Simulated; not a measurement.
# Timings for SnN3H7: r²SCAN, CCSD(T) and more

SnN3H7 (SMILES N[NH][SnH2][NH2]) has 11 atoms, and is taken here as neutral and with spin multiplicity 1. A run at the CCSD(T)/def2-SVP level (103 basis functions) needed 13 s, on 2 threads of an Arm Neoverse V2. Every run below took under a minute.

Neighbour distances: Sn–N 2.04 Å, N–N 1.40 Å, Sn–H 1.72 Å, N–H 1.01 to 1.02 Å. Single points, run with an electronic-structure code. Settings: core potential. Each one ran with 2 threads of an Arm Neoverse V2.
- MP2 (def2-TZVPP, 241 functions; 7 frozen orbitals): 6.0 s; energy −381.77274 hartree, correlation energy −0.98308 hartree
- CCSD(T) (def2-SVP, 103 functions; 7 frozen orbitals): 13 s; energy −381.27088 hartree, correlation energy −0.70044 hartree

No cost ratio is given, since the runs differ in settings.

Another geometry was used too. Neighbour distances: Sn–N 2.02 to 2.06 Å, N–N 1.41 Å, Sn–H 1.72 Å, N–H 1.01 to 1.02 Å. Single point, computed with an electronic-structure code. Settings: def2-SVP (103 functions); no search from other starts; core potential. r²SCAN-D4 took 1.8 s on 2 threads of an Arm Neoverse V2. Result: energy −382.55206 hartree, HOMO–LUMO gap 4.40 eV.

The CCSD(T)/def2-SVP run was launched with `dft run input.yaml --threads 2 --pin off --max-ram 5220MiB --events-out events.jsonl --progress --plain --runs-dir runs`.

Each time is the wall time of a single run on a host shared with other jobs, which makes it rough. The program was a development build of December 2026, and later builds may differ in speed. Unless noted, its times include a search for a lower state from other starts. The results hold for the settings shown, and need not be converged.
